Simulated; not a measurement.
Timings for C2H8N2Zn: HF and r²SCAN

C2H8N2Zn has 13 atoms, and is taken here as neutral and with spin multiplicity 3, which need not be its ground state. A run at the r²SCAN-D4/def2-SVP level (127 basis functions) took 5.7 s, on 2 threads of an Arm Neoverse V2.

Neighbour distances include: Zn–C 2.20 Å, C–N 1.25 to 1.44 Å, Zn–H 1.55 to 1.61 Å, N–H 1.00 to 1.01 Å. Single points, run with an electronic-structure code. Settings: unrestricted. Each run used 2 threads of an Arm Neoverse V2.

Method     Basis                     Energy (hartree)  Wall time  Notes
r²SCAN-D4  def2-SVP (127 functions)  −1969.20551       5.7 s      no search from other starts
HF         STO-3G (46 functions)     −1944.32146       3.9 s

No cost ratio is given, since the runs differ in settings.

The r²SCAN-D4/def2-SVP run was launched with:
    dft run input.yaml --threads 2 --pin off --max-ram 6090MiB --events-out events.jsonl --progress --plain --runs-dir runs

Times are wall-clock times, each measured once on a host shared with other jobs, which makes it rough. The program was a development build of December 2026, and later builds may differ in speed. Unless noted, its times include a search for a lower state from other starts. The results hold for the settings shown, and need not be converged.
